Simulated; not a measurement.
# The cost of calculations on AlN2H3

AlN2H3 (SMILES N=[N][AlH2]) has 6 atoms, and is taken here as neutral and with spin multiplicity 1. A run at the r²SCAN-D4/def2-SVP level (61 basis functions) finished in 0.76 s, on 2 threads of an Arm Neoverse V2. Every run below took under ten seconds.

Neighbour distances: Al–N 1.78 Å, N–N 1.22 Å, Al–H 1.54 to 1.55 Å, N–H 1.05 Å. Single points, run with an electronic-structure code. Hardware for each run: 2 threads of an Arm Neoverse V2.

| Method | Basis | Energy (hartree) | Wall time | Notes |
| --- | --- | --- | --- | --- |
| r²SCAN-D4 | def2-SVP (61 functions) | −353.38600 | 0.76 s | no search from other starts |
| HF | STO-3G (22 functions) | −348.13738 | 0.06 s |  |

No cost ratio is given, since the runs differ in settings.

The r²SCAN-D4/def2-SVP run was launched with `dft run input.yaml --threads 2 --pin off --max-ram 4350MiB --events-out events.jsonl --progress --plain --runs-dir runs`.

Each time is the wall time of a single run on a shared host, where other jobs can slow it. The times of the program are those of a development build of December 2026. Unless noted, its times include a search for a lower state from other starts. Results belong to these settings; their convergence is not shown here.
